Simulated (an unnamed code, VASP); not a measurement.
# How long does HSE06 take for Al2Ge4As2?

The system is an interface cell of composition Al2Ge4As2. A run at the HSE06 level (8 atoms, 4×3×2 k mesh) needed 31 s in the unnamed code, on 7 threads of an Arm Neoverse V2.

Cell: 8 atoms, edges of 4.012, 5.674 and 8.079 Å, angles of 90°. Single point with forces, populations and analysis of states, computed with the unnamed code. Settings: plane waves to 420 eV with PAW; a 4×3×2 k mesh; no spin polarisation. HSE06 took 31 s on 7 threads of an Arm Neoverse V2. Result: gap 1.49 eV, largest force 0.054 eV/Å.

The cell is the same as above. Single point with forces and stress, run with VASP 6.6.1. Settings: plane waves to 410 eV with PAW (Al, As, Ge_d); a 6×4×3 k mesh; no spin polarisation. PBEsol result: gap 0.49 eV, largest force 0.028 eV/Å.

The HSE06 run was launched with `dft run in.yaml --threads 7 --pin off --max-ram 13300MiB --runs-dir r --events-out ev --progress --plain`.

Each time is the wall time of a single run on a shared host, where other jobs can slow it. The unnamed code was a development build of December 2026, and later builds may differ in speed. Gaps lie between the cell's highest filled and lowest empty level on the k mesh. The results hold for the settings shown, and need not be converged.
